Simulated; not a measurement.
What LDA and r²SCAN cost for YPd3

The system is a crystal of composition YPd3. A relaxation of cell and atoms at the r²SCAN level (4 atoms, 10×10×10 k mesh) needed 91 s, on 1 thread of an Arm Neoverse V1. Every run below took under five minutes.

Starting cell: 4 atoms, space group Pm-3m, edges of 4.068 Å, angles of 90°, 16.83 Å³ per atom. Relaxations of cell and atoms, computed with an electronic-structure code. Settings: a 10×10×10 k mesh; no spin polarisation. Hardware for each run: 1 thread of an Arm Neoverse V1.

Method  Basis        Relaxed volume (Å³/atom)  Gap (eV)  Wall time
LDA     PAW, 420 eV  16.19                     none      46 s
PBEsol  PAW, 420 eV  16.70                     none      32 s
r²SCAN  PAW, 500 eV  17.17                     none      91 s

No ratio to LDA is drawn for r²SCAN, since the runs differ in settings.

The r²SCAN run was launched with:
    dft run input.yaml --threads 1 --pin off --max-ram 2560MiB --backend cpu --events-out ev --progress --plain --runs-dir out

Each time is the wall time of a single run on a host shared with other jobs, which makes it rough. The program was a development build of December 2026, and later builds may differ in speed. Results belong to these settings; their convergence is not shown here.
